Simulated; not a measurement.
CO2S2: results and run times by method

CO2S2 (SMILES O=c1oss1) has 5 atoms, and is taken here as neutral and with spin multiplicity 3, which need not be its ground state. A run at the PBE0/def2-TZVPD level (209 basis functions) took 45 s, on 1 thread of an Arm Neoverse N1. Every run below took under a minute.

Neighbour distances: S–S 2.13 Å, S–O 1.77 Å, C–S 1.82 Å, C–O 1.20 to 1.36 Å. Single point, computed with an electronic-structure code. Settings: def2-TZVPD (209 functions); unrestricted. PBE0 took 45 s on 1 thread of an Arm Neoverse N1. Result: energy −984.46883 hartree.

Another geometry was used too. Neighbour distances: S–S 2.09 Å, S–O 1.70 Å, C–S 1.80 Å, C–O 1.18 to 1.33 Å. Single point, computed with an electronic-structure code. Settings: def2-SVP (78 functions); unrestricted; no search from other starts. r²SCAN-D4 took 7.5 s on 1 thread of an Arm Neoverse N1. Result: energy −984.28576 hartree.

The PBE0/def2-TZVPD run was launched with:
    dft run input.yaml --threads 1 --pin off --max-ram 2610MiB --events-out events.jsonl --progress --plain --runs-dir runs

Each time is the wall time of a single run on a shared host, where other jobs can slow it. The program was a development build of December 2026, and later builds may differ in speed. Unless noted, its times include a search for a lower state from other starts. The results hold for the settings shown, and need not be converged.
